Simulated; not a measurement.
# How long does CCSD(T) take for CH4Ag?

CH4Ag has 6 atoms, and is taken here with a charge of +1 and with spin multiplicity 1. A run at the CCSD(T)/def2-TZVPPD level (161 basis functions) needed 67 s, on 2 threads of an Arm Neoverse N1.

Neighbour distances: Ag–C 2.48 Å, Ag–H 2.15 Å, C–H 1.09 to 1.11 Å. Single points, run with an electronic-structure code. Settings: core potential. Hardware for each run: 2 threads of an Arm Neoverse N1.

| Method | Basis | Energy (hartree) | Correlation energy (hartree) | HOMO–LUMO gap (eV) | Wall time | Notes |
| --- | --- | --- | --- | --- | --- | --- |
| PBE-D4 | def2-TZVPPD (161 functions) | −187.18633 | – | – | 2.4 s |  |
| revPBE-D4 | def2-TZVPPD (161 functions) | −187.29403 | – | – | 2.2 s |  |
| B97M-V | def2-TZVPPD (161 functions) | −187.23196 | – | – | 11 s |  |
| r²SCAN-D4 | def2-TZVPPD (161 functions) | −187.25946 | – | – | 4.9 s |  |
| HSE06-D4 | def2-TZVPPD (161 functions) | −187.18278 | – | – | 3.2 s |  |
| PBE0-D4 | def2-TZVPPD (161 functions) | −187.18664 | – | 6.94 | 3.0 s |  |
| ωB97M-V | def2-TZVPPD (161 functions) | −187.14665 | – | – | 11 s |  |
| B2PLYP | def2-TZVPPD (161 functions) | −187.11649 | – | – | 6.0 s | 1 frozen orbital |
| MP2 | def2-QZVPPD (283 functions) | −187.02665 | −0.92083 | – | 13 s | 1 frozen orbital |
| CCSD(T) | def2-TZVPPD (161 functions) | −186.94994 | −0.84763 | – | 67 s | 1 frozen orbital |

With matching settings and hardware, ωB97M-V/def2-TZVPPD took about 4.6 times as long as PBE-D4/def2-TZVPPD, B2PLYP/def2-TZVPPD about 2.5 times and CCSD(T)/def2-TZVPPD about 28 times. No ratio to PBE-D4/def2-TZVPPD is drawn for MP2/def2-QZVPPD, since the runs differ in settings.

The CCSD(T)/def2-TZVPPD run was launched with `dft run in.yaml --threads 2 --pin off --events-out ev --progress --plain --max-ram 5222MiB`.

Each time is the wall time of a single run on a shared host, where other jobs can slow it. The times of the program are those of a development build of December 2026. Unless noted, its times include a search for a lower state from other starts. Results belong to these settings; their convergence is not shown here.
